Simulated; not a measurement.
NaAg at 2 levels of theory: results, times and hardware

The system is a crystal of composition NaAg. A relaxation of cell and atoms at the r²SCAN level (8 atoms, 8×8×8 k mesh) finished in 11 min, on 1 thread of an Intel Xeon 6975P-C (Granite Rapids).

Starting cell: 8 atoms, space group Cmmm, edges of 6.479 Å, angles of 109.5°, 26.17 Å³ per atom. Relaxation of cell and atoms, run with an electronic-structure code. Settings: plane waves to 500 eV with PAW; an 8×8×8 k mesh; no spin polarisation. r²SCAN took 11 min on 1 thread of an Intel Xeon 6975P-C (Granite Rapids). Result: relaxed volume 21.06 Å³/atom, no gap.

Starting cell: 8 atoms, space group R-3m, edges of 6.403 Å, angles of 109.5°, 25.26 Å³ per atom. Relaxation of cell and atoms, computed with an electronic-structure code. Settings: plane waves to 420 eV with PAW; an 8×8×8 k mesh; no spin polarisation. PBEsol took 3.3 min on 1 thread of an Intel Xeon Platinum 8375C (Ice Lake). Result: relaxed volume 20.36 Å³/atom, no gap.

The r²SCAN run was launched with:
    dft run input.yaml --threads 1 --pin off --max-ram 2560MiB --backend cpu --events-out ev --progress --plain --runs-dir out

Times are wall-clock times, each measured once on a host shared with other jobs, which makes it rough. The program was a development build of December 2026, and later builds may differ in speed. Results belong to these settings; their convergence is not shown here.
